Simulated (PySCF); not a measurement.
# What PBE0 and B3LYP cost for C4H10P

C4H10P (SMILES CC=C[PH2+]C) has 15 atoms, and is taken here with a charge of +1 and with spin multiplicity 1. A run at the B3LYP-D3(BJ)/ma-def2-TZVP level (241 basis functions) needed 25 s in PySCF, on 1 thread of an Intel Xeon at 2.7 GHz. Every run below took under a minute.

Neighbour distances: C–P 1.79 to 1.81 Å, C–C 1.34 to 1.48 Å, P–H 1.37 to 1.38 Å, C–H 1.08 to 1.09 Å. NMR calculation with field gradients, computed with PySCF 2.14.0 (with in-house routines). Settings: pcSseg-1 (142 functions); density fitting. PBE0 took 19 s on 1 thread of an Intel Xeon Platinum 8259CL (Cascade Lake). Result: mean C shielding 109.1 ppm, mean H shielding 27.65 ppm, HOMO–LUMO gap 7.02 eV.

Another geometry was used too. Neighbour distances: C–P 1.78 to 1.79 Å, C–C 1.34 to 1.48 Å, P–H 1.41 Å, C–H 1.09 to 1.10 Å. Single point, computed with PySCF 2.14.0 (with in-house routines). Settings: ma-def2-TZVP (241 functions); density fitting; continuum solvent, water. B3LYP-D3(BJ) took 25 s on 1 thread of an Intel Xeon at 2.7 GHz. Result: energy −499.74100 hartree, HOMO–LUMO gap 6.51 eV.

Each time is the wall time of a single run on a host shared with other jobs, which makes it rough. The results hold for the settings shown, and need not be converged.
